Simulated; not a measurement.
# The cost of calculations on C5H10N

C5H10N (SMILES C1=CC[NH2+]CC1) has 16 atoms, and is taken here with a charge of +1 and with spin multiplicity 1. A run at the CCSD(T)/def2-SVP level (134 basis functions) took 19 s, on 4 threads of an Arm Neoverse V1.

Neighbour distances: C–N 1.51 to 1.52 Å, C–C 1.34 to 1.52 Å, N–H 1.03 Å, C–H 1.09 to 1.11 Å. Single points, computed with an electronic-structure code. Each one ran with 4 threads of an Arm Neoverse V1.

| Method | Basis | Energy (hartree) | Correlation energy (hartree) | HOMO–LUMO gap (eV) | Wall time | Notes |
| --- | --- | --- | --- | --- | --- | --- |
| PBE0 | def2-SVPD (200 functions) | −250.58252 | – | 7.20 | 4.5 s | also forces |
| MP2 | def2-TZVPP (326 functions) | −250.50395 | −1.03012 | – | 8.1 s | 6 frozen orbitals |
| CCSD(T) | def2-SVP (134 functions) | −250.14369 | −0.94369 | – | 19 s | 6 frozen orbitals |

No ratio to PBE0/def2-SVPD is drawn for MP2/def2-TZVPP or CCSD(T)/def2-SVP, since the runs differ in settings.

Another geometry was used too. Neighbour distances: C–N 1.49 Å, C–C 1.32 to 1.52 Å, N–H 1.03 Å, C–H 1.08 to 1.09 Å. Single point, run with an electronic-structure code. Settings: def2-SVP (134 functions); no search from other starts. r²SCAN-D4 took 1.7 s on 4 threads of an Arm Neoverse V1. Result: energy −250.70846 hartree.

The CCSD(T)/def2-SVP run was launched with `dft run input.yaml --threads 4 --pin off --max-ram 7830MiB --events-out events.jsonl --progress --plain --runs-dir runs`.

Each time is the wall time of a single run on a host shared with other jobs, which makes it rough. The times of the program are those of a development build of December 2026. Unless noted, its times include a search for a lower state from other starts. The results hold for the settings shown, and need not be converged.
